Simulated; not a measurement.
# Timings for C4H10N2O: r²SCAN and PBE0

C4H10N2O (SMILES NC1(N)CCCO1) has 17 atoms, and is taken here as neutral and with spin multiplicity 3, which need not be its ground state. A run at the PBE0/def2-SVPD level (223 basis functions) needed 53 s, on 2 threads of an Arm Neoverse V2. Every run below took under a minute.

Neighbour distances include: C–O 1.43 Å, C–N 1.44 to 1.46 Å, C–C 1.53 to 1.54 Å, N–H 1.02 Å. Single point, run with an electronic-structure code. Settings: def2-SVPD (223 functions); unrestricted. PBE0 took 53 s on 2 threads of an Arm Neoverse V2. Result: energy −342.32532 hartree.

Another geometry was used too. Neighbour distances include: C–O 1.42 Å, C–N 1.44 to 1.45 Å, C–C 1.52 to 1.54 Å, N–H 1.01 Å. Single point, run with an electronic-structure code. Settings: def2-SVP (148 functions); unrestricted; no search from other starts. r²SCAN-D4 took 10 s on 2 threads of an Arm Neoverse V2. Result: energy −342.48292 hartree.

The PBE0/def2-SVPD run was launched with `dft run input.yaml --threads 2 --pin off --max-ram 5220MiB --events-out events.jsonl --progress --plain --runs-dir runs`.

Each time is the wall time of a single run on a shared host, where other jobs can slow it. The times of the program are those of a development build of December 2026. Unless noted, its times include a search for a lower state from other starts. The results hold for the settings shown, and need not be converged.
